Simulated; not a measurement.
# The cost of calculations on C2H7Ga

C2H7Ga has 10 atoms, and is taken here as neutral and with spin multiplicity 1. A run at the r²SCAN-D4/def2-SVP level (95 basis functions) finished in 2.7 s, on 2 threads of an Intel Xeon at 2.5 GHz (Skylake/Cascade Lake). Every run below took under ten seconds.

Neighbour distances: Ga–C 2.03 Å, C–C 1.53 Å, Ga–H 1.76 Å, C–H 1.09 to 1.12 Å. No bond of normal length joins C2H5Ga, H and H, which come within 0.81 Å. Single points, computed with an electronic-structure code. Each one ran with 2 threads of an Intel Xeon at 2.5 GHz (Skylake/Cascade Lake).

| Method | Basis | Energy (hartree) | Wall time | Notes |
| --- | --- | --- | --- | --- |
| r²SCAN-D4 | def2-SVP (95 functions) | −2004.74301 | 2.7 s | no search from other starts |
| HF | STO-3G (35 functions) | −1979.48728 | 0.68 s |  |

No cost ratio is given, since the runs differ in settings.

The r²SCAN-D4/def2-SVP run was launched with `dft run input.yaml --threads 2 --pin off --max-ram 4350MiB --events-out events.jsonl --progress --plain --runs-dir runs`.

Times are wall-clock times, each measured once on a host shared with other jobs, which makes it rough. The program was a development build of December 2026, and later builds may differ in speed. Unless noted, its times include a search for a lower state from other starts. Results belong to these settings; their convergence is not shown here.
